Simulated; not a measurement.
# Timings for C2H5BS: PBE, CCSD(T) and more

C2H5BS has 9 atoms, and is taken here as neutral and with spin multiplicity 1. A run at the CCSD(T)/def2-TZVPP level (205 basis functions) finished in 58 s, on 2 threads of an Arm Neoverse V2. Every run below took under a minute.

Neighbour distances include: B–S 1.73 Å, C–C 1.50 Å, B–C 1.39 Å, S–H 1.35 Å. Single points, computed with an electronic-structure code. Settings: def2-TZVPP (205 functions). Each run used 2 threads of an Arm Neoverse V2.
- PBE-D4: 1.8 s; energy −501.96733 hartree
- r²SCAN-D4: 3.9 s; energy −502.19155 hartree
- B3LYP-D4: 2.2 s; energy −502.32381 hartree
- PBE0-D4: 2.5 s; energy −502.01529 hartree, HOMO–LUMO gap 5.46 eV
- ωB97M-V: 8.0 s; energy −502.20418 hartree
- CCSD(T) (8 frozen orbitals): 58 s; energy −501.56355 hartree, correlation energy −0.68127 hartree

At the same numerical settings on the same kind of machine, r²SCAN-D4 took about 2.1 times as long as PBE-D4, ωB97M-V about 4.5 times and CCSD(T) about 32 times.

The CCSD(T) run was launched with `dft run in.yaml --threads 2 --pin off --events-out ev --progress --plain --max-ram 4352MiB`.

Times are wall-clock times, each measured once on a host shared with other jobs, which makes it rough. The program was a development build of December 2026, and later builds may differ in speed. Unless noted, its times include a search for a lower state from other starts. The results hold for the settings shown, and need not be converged.
